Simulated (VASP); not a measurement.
# CaTiS2: results and run times by method

The system is a crystal of composition CaTiS2. A run at the r²SCAN level (4 atoms, 8×8×4 k mesh) needed 5.2 min in VASP, with 1 MPI rank on an Intel Xeon Platinum 8259CL (Cascade Lake). Every run below took under ten minutes.

Cell: 4 atoms, space group P-3m1, edges of 3.645, 3.645 and 6.542 Å, angles of 90°, 90° and 120°, 18.82 Å³ per atom. Single points with forces and stress, run with VASP 6.6.1. Settings: plane waves to 520 eV with PAW (Ca_sv, S, Ti_sv); no spin polarisation.
- PBE (8×8×4 mesh; also fields on a grid): 52 s with 1 MPI rank on an Intel Xeon Platinum 8488C (Sapphire Rapids); no gap, pressure 0.4 GPa, largest force 0.001 eV/Å
- RPBE (6×6×3 mesh; also fields on a grid): 30 s with 1 MPI rank on an Intel Xeon Platinum 8488C (Sapphire Rapids); no gap, pressure 3.0 GPa, largest force 0.063 eV/Å
- r²SCAN (8×8×4 mesh; also populations): 5.2 min with 1 MPI rank on an Intel Xeon Platinum 8259CL (Cascade Lake); no gap, pressure 0.1 GPa, largest force 0.043 eV/Å

No ratio to PBE is drawn for r²SCAN, since the runs differ in hardware and settings. The time of r²SCAN includes a first step with PBE, which took 66 s.

Each step of the r²SCAN run was launched with `mpirun -np 1 vasp_std > vasp.out`.

Each time is the wall time of a single run on a shared host, where other jobs can slow it. Results belong to these settings; their convergence is not shown here.
